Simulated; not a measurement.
What HF and r²SCAN cost for CH4BrFSi

CH4BrFSi has 8 atoms, and is taken here as neutral and with spin multiplicity 1. A run at the r²SCAN-D4/def2-SVP level (98 basis functions) took 4.8 s, on 1 thread of an Intel Xeon at 2.5 GHz (Skylake/Cascade Lake).

Neighbour distances: Si–F 1.68 Å, Si–C 1.91 Å, Br–H 1.40 Å, C–H 1.09 Å. No bond of normal length joins CH3FSi and HBr, which come within 2.01 Å. Single points, run with an electronic-structure code. Hardware for each run: 1 thread of an Intel Xeon at 2.5 GHz (Skylake/Cascade Lake).

Method     Basis                    Energy (hartree)  Wall time  Notes
r²SCAN-D4  def2-SVP (98 functions)  −3003.39912       4.8 s      no search from other starts
HF         STO-3G (41 functions)    −2968.00469       0.86 s

No cost ratio is given, since the runs differ in settings.

The r²SCAN-D4/def2-SVP run was launched with:
    dft run input.yaml --threads 1 --pin off --max-ram 2610MiB --events-out events.jsonl --progress --plain --runs-dir runs

Each time is the wall time of a single run on a shared host, where other jobs can slow it. The times of the program are those of a development build of December 2026. Unless noted, its times include a search for a lower state from other starts. The results hold for the settings shown, and need not be converged.
